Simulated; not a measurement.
How long does CCSD(T) take for CH3CuGeSi?

CH3CuGeSi has 7 atoms, and is taken here as neutral and with spin multiplicity 1. A run at the CCSD(T)/def2-SVP level (110 basis functions) needed 11 s, on 2 threads of an Intel Xeon 6975P-C (Granite Rapids). Every run below took under a minute.

Neighbour distances include: Cu–Ge 2.41 Å, Ge–Si 2.70 Å, Cu–Si 2.77 Å, Ge–C 1.96 Å. Single points, run with an electronic-structure code. Each one ran with 2 threads of an Intel Xeon 6975P-C (Granite Rapids).

Method   Basis                       Energy (hartree)  Correlation energy (hartree)  HOMO–LUMO gap (eV)  Dipole (D)  Wall time  Notes
PBE0     def2-TZVPD (209 functions)  −4046.21952       –                             3.94                3.05        6.0 s      also forces
MP2      def2-TZVPP (227 functions)  −4044.19916       −1.44092                      –                   –           7.2 s      20 frozen orbitals
CCSD(T)  def2-SVP (110 functions)    −4043.01253       −0.89565                      –                   –           11 s       20 frozen orbitals

No ratio to PBE0/def2-TZVPD is drawn for MP2/def2-TZVPP or CCSD(T)/def2-SVP, since the runs differ in settings.

The CCSD(T)/def2-SVP run was launched with:
    dft run input.yaml --threads 2 --pin off --max-ram 4350MiB --events-out events.jsonl --progress --plain --runs-dir runs

Each time is the wall time of a single run on a host shared with other jobs, which makes it rough. The program was a development build of December 2026, and later builds may differ in speed. Unless noted, its times include a search for a lower state from other starts. Results belong to these settings; their convergence is not shown here.
